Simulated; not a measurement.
# Timings for In3As3: PBE, PBE0 and more

In3As3 has 6 atoms, and is taken here as neutral and with spin multiplicity 1. A run at the PBE0-D4/def2-TZVP level (294 basis functions) took 11 s, on 4 threads of an Intel Xeon Platinum 8488C (Sapphire Rapids). Every run below took under a minute.

Neighbour distances: In–In 3.25 Å, In–As 2.83 to 3.00 Å, As–As 2.42 to 2.61 Å. Single points, computed with an electronic-structure code. Settings: def2-TZVP (294 functions); no search from other starts; core potential. Each one ran with 4 threads of an Intel Xeon Platinum 8488C (Sapphire Rapids).

| Method | Energy (hartree) | HOMO–LUMO gap (eV) | Wall time | Notes |
| --- | --- | --- | --- | --- |
| PBE-D4 | −7277.29016 | 1.22 | 3.9 s | started from an earlier run |
| r²SCAN-D4 | −7278.43733 | 1.42 | 9.0 s | started from an earlier run |
| PBE0-D4 | −7277.45325 | 2.41 | 11 s |  |

No ratio to PBE-D4 is drawn for r²SCAN-D4 or PBE0-D4, because of different settings or a start from an earlier run.

The PBE0-D4 run was launched with `dft run in.yaml --threads 4 --pin off --events-out ev --progress --plain --max-ram 6963MiB`.

Times are wall-clock times, each measured once on a shared host, where other jobs can slow it. The program was a development build of December 2026, and later builds may differ in speed. Results belong to these settings; their convergence is not shown here.
